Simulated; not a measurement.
Timings for TiGe: PBE, CCSDTQ and more

TiGe has 2 atoms, and is taken here with a charge of +1 and with spin multiplicity 6, which need not be its ground state. A run at the CCSDTQ/def2-SVP level (63 basis functions) needed 1.8 min, on one NVIDIA H100 GPU and 2 threads of an AMD EPYC 7R13 (Zen 3). Every run below took under five minutes.

Neighbour distances: Ti–Ge 2.48 Å. Single points, run with an electronic-structure code.

Method    Basis                       Energy (hartree)  Correlation energy (hartree)  Wall time  Hardware                                            Notes
PBE       def2-TZVPP (112 functions)  −2925.57385       –                             15 s       1 × NVIDIA H100 + 2 threads, AMD EPYC 7R13 (Zen 3)  unrestricted
r²SCAN    def2-TZVPP (112 functions)  −2926.07151       –                             8.5 s      1 × NVIDIA H100 + 2 threads, AMD EPYC 7R13 (Zen 3)  unrestricted; also forces
HF        def2-TZVPP (112 functions)  −2923.53908       –                             24 s       1 thread, AMD EPYC 7R13 (Zen 3)                     unrestricted
B3LYP     def2-TZVPP (112 functions)  −2926.16534       –                             2.6 s      1 × NVIDIA H100 + 2 threads, AMD EPYC 7R13 (Zen 3)  unrestricted
HSE06     def2-TZVPP (112 functions)  −2925.64078       –                             2.5 s      1 × NVIDIA H100 + 2 threads, AMD EPYC 7R13 (Zen 3)  unrestricted
ωB97M-V   def2-TZVPP (112 functions)  −2925.92924       –                             6.0 s      1 × NVIDIA H100 + 2 threads, AMD EPYC 7R13 (Zen 3)  unrestricted; also forces
B2PLYP    def2-TZVPP (112 functions)  −2925.43945       –                             4.5 s      1 × NVIDIA H100 + 2 threads, AMD EPYC 7R13 (Zen 3)  23 frozen orbitals; unrestricted
RPA@PBE   def2-TZVPP (112 functions)  −2923.74559       −0.28010                      10 s       1 × NVIDIA H100 + 2 threads, AMD EPYC 7R13 (Zen 3)  23 frozen orbitals; unrestricted
CCSD(T)   def2-TZVPP (112 functions)  −2923.66040       −0.12132                      13 s       1 × NVIDIA H100 + 2 threads, AMD EPYC 7R13 (Zen 3)  23 frozen orbitals; unrestricted; also forces
CCSDT(Q)  def2-TZVPP (112 functions)  −2923.66326       −0.12418                      20 s       1 × NVIDIA H100 + 2 threads, AMD EPYC 7R13 (Zen 3)  23 frozen orbitals; unrestricted
CCSDTQ    def2-SVP (63 functions)     −2923.26482       −0.10640                      1.8 min    1 × NVIDIA H100 + 2 threads, AMD EPYC 7R13 (Zen 3)  23 frozen orbitals; restricted open-shell

No ratio to PBE/def2-TZVPP is drawn for the higher levels, because of different settings or searches for a lower state. CCSDT(Q)/def2-TZVPP lies 2.86 millihartree below CCSD(T)/def2-TZVPP. The T1 diagnostic reaches 0.081, so coupled cluster is less dependable here than usual.

The CCSDTQ/def2-SVP run was launched with:
    dft run in.yaml --threads 2 --pin off --events-out ev --progress --plain --max-ram 24576MiB --backend cuda --devices 0, --max-vram 18GiB

Times are wall-clock times, each measured once on a shared host, where other jobs can slow it. Other jobs may have used the GPU too. The program was a development build of December 2026, and later builds may differ in speed. Unless noted, its times include a search for a lower state from other starts. The results hold for the settings shown, and need not be converged.
